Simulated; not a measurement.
# The cost of calculations on Li32GeF31

The system is a supercell of composition Li32GeF31 with a charge of −3 per cell. A run at the HSE06 level (64 atoms, 1×1×1 shifted k mesh) took 83 s, on 7 threads of an Arm Neoverse V2. Every run below took under five minutes.

Cell: 64 atoms, edges of 8.015 Å, angles of 90°, 8.05 Å³ per atom. Single points with forces, populations and analysis of states, computed with an electronic-structure code. Settings: a 1×1×1 shifted k mesh; no spin polarisation; symmetry off. Hardware for each run: 7 threads of an Arm Neoverse V2.

| Method | Basis | Gap (eV) | Largest force (eV/Å) | Wall time |
| --- | --- | --- | --- | --- |
| r²SCAN | PAW, 500 eV | 3.46 | 0.092 | 17 s |
| HSE06 | PAW, 420 eV | 4.18 | 0.071 | 83 s |

No cost ratio is given, since the runs differ in settings.

The HSE06 run was launched with `dft run in.yaml --threads 7 --pin off --max-ram 13300MiB --runs-dir r --events-out ev --progress --plain`.

Each time is the wall time of a single run on a host shared with other jobs, which makes it rough. The program was a development build of December 2026, and later builds may differ in speed. Gaps lie between the cell's highest filled and lowest empty level on the k mesh. The 1×1×1 mesh is coarse, and a denser one would cost more. Results belong to these settings; their convergence is not shown here.
